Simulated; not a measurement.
# Timings for CH4NSSi: PBE, CCSD(T) and more

CH4NSSi has 8 atoms, and is taken here with a charge of +1 and with spin multiplicity 1. A run at the CCSD(T)/def2-TZVPP level (202 basis functions) took 47 s, on 2 threads of an Intel Xeon at 2.6 GHz. Every run below took under a minute.

Neighbour distances include: Si–S 2.04 Å, C–S 1.68 Å, C–N 1.47 Å, N–H 1.02 to 1.03 Å. Single points, run with an electronic-structure code. Settings: def2-TZVPP (202 functions). Each one ran with 2 threads of an Intel Xeon at 2.6 GHz.
- PBE-D4: 2.4 s; energy −782.23068 hartree
- r²SCAN-D4: 4.2 s; energy −782.54210 hartree
- B3LYP-D4: 3.1 s; energy −782.69957 hartree
- PBE0-D4: 3.1 s; energy −782.28343 hartree, HOMO–LUMO gap 2.25 eV
- ωB97M-V: 9.5 s; energy −782.56626 hartree
- CCSD(T) (12 frozen orbitals): 47 s; energy −781.53521 hartree, correlation energy −0.72490 hartree

With matching settings and hardware, r²SCAN-D4 took about 1.7 times as long as PBE-D4, ωB97M-V about 4.0 times and CCSD(T) about 19 times.

The CCSD(T) run was launched with `dft run in.yaml --threads 2 --pin off --events-out ev --progress --plain --max-ram 4352MiB`.

Times are wall-clock times, each measured once on a host shared with other jobs, which makes it rough. The times of the program are those of a development build of December 2026. Unless noted, its times include a search for a lower state from other starts. Results belong to these settings; their convergence is not shown here.
